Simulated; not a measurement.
What PBE and HSE06 cost for GeBr2

The system is a crystal of composition GeBr2. A run at the HSE06 level (6 atoms, 6×6×2 k mesh) took 7.4 min, on 4 threads of an Arm Neoverse V1.

Cell: 6 atoms, space group P6_3/mmc, edges of 3.989, 3.989 and 14.060 Å, angles of 90°, 90° and 120°, 32.29 Å³ per atom. Single points with forces and stress, computed with an electronic-structure code. Settings: plane waves to 420 eV with PAW; a 6×6×2 k mesh; no spin polarisation. Hardware for each run: 4 threads of an Arm Neoverse V1.

Method      Gap (eV)  Pressure (GPa)  Largest force (eV/Å)  Wall time  Notes
PBE-D3(BJ)  2.14      0.0             0.004                 1.5 s
HSE06       2.93      0.4             0.124                 7.4 min    also bands on a path, DOS, populations and fields on a grid

No cost ratio is given, since the runs differ in settings. From PBE-D3(BJ) to HSE06 the gap goes from 2.14 to 2.93 eV.

The HSE06 run was launched with:
    dft run input.yaml --threads 4 --pin off --max-ram 8192MiB --backend cpu --events-out ev --progress --plain --runs-dir out

Times are wall-clock times, each measured once on a shared host, where other jobs can slow it. The program was a development build of December 2026, and later builds may differ in speed. Gaps are read on the k mesh, which can miss the band edges. Results belong to these settings; their convergence is not shown here.
